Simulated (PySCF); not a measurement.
# Timings for C7H4N3: LDA, PBE0 and more

C7H4N3 (SMILES N#CCC#Cc1cnc[n-]1) has 14 atoms, and is taken here with a charge of −1 and with spin multiplicity 1. A TDDFT calculation at the PBE0/def2-SVPD level (232 basis functions) finished in 48 s in PySCF, on 1 thread of an Arm Neoverse V1. Every run below took under a minute.

Neighbour distances: C–N 1.15 to 1.37 Å, C–C 1.21 to 1.46 Å, C–H 1.08 to 1.10 Å. TDDFT calculations with polarisability, run with PySCF 2.14.0 (with in-house routines). Settings: density fitting. Hardware for each run: 1 thread of an Arm Neoverse V1.

| Method | Basis | Lowest singlet excitation (eV) | HOMO–LUMO gap (eV) | Wall time | Notes |
| --- | --- | --- | --- | --- | --- |
| LDA | pcSseg-0 (98 functions) | 3.10 | 3.08 | 10 s | 1 singlet and 5 triplets; Tamm–Dancoff |
| CAM-B3LYP | def2-SVPD (232 functions) | 4.33 | 6.35 | 42 s | 3 singlets and 2 triplets; Tamm–Dancoff |
| PBE0 | def2-SVPD (232 functions) | 3.85 | 4.60 | 48 s | 6 singlets and 2 triplets; also fields on a grid |

No ratio to LDA/pcSseg-0 is drawn for CAM-B3LYP/def2-SVPD or PBE0/def2-SVPD, since the runs differ in settings.

Each time is the wall time of a single run on a shared host, where other jobs can slow it. The results hold for the settings shown, and need not be converged.
